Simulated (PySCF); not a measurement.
# What KT2 and B3LYP cost for C6H12O

C6H12O (SMILES OCCCC1CC1) has 19 atoms, and is taken here as neutral and with spin multiplicity 1. An NMR calculation at the B3LYP/pcSseg-1 level (179 basis functions) needed 21 s in PySCF, on 1 thread of an Arm Neoverse V1. Every run below took under a minute.

Neighbour distances: C–O 1.41 Å, C–C 1.50 to 1.53 Å, O–H 0.97 Å, C–H 1.08 to 1.10 Å. NMR calculation, computed with PySCF 2.14.0 (with in-house routines). Settings: pcSseg-1 (179 functions); density fitting; continuum solvent, methanol. B3LYP took 21 s on 1 thread of an Arm Neoverse V1. Result: mean C shielding 152.3 ppm, mean H shielding 30.38 ppm, HOMO–LUMO gap 8.52 eV.

Another geometry was used too. Neighbour distances: C–O 1.41 Å, C–C 1.50 to 1.53 Å, O–H 0.96 Å, C–H 1.08 to 1.10 Å. NMR calculation with field gradients and fields on a grid, computed with PySCF 2.14.0 (with in-house routines). Settings: pcSseg-1 (179 functions); density fitting; continuum solvent, chloroform. KT2 took 29 s on 1 thread of an Arm Neoverse V1. Result: mean C shielding 156.8 ppm, mean H shielding 30.30 ppm, HOMO–LUMO gap 6.73 eV.

Times are wall-clock times, each measured once on a shared host, where other jobs can slow it. Results belong to these settings; their convergence is not shown here.
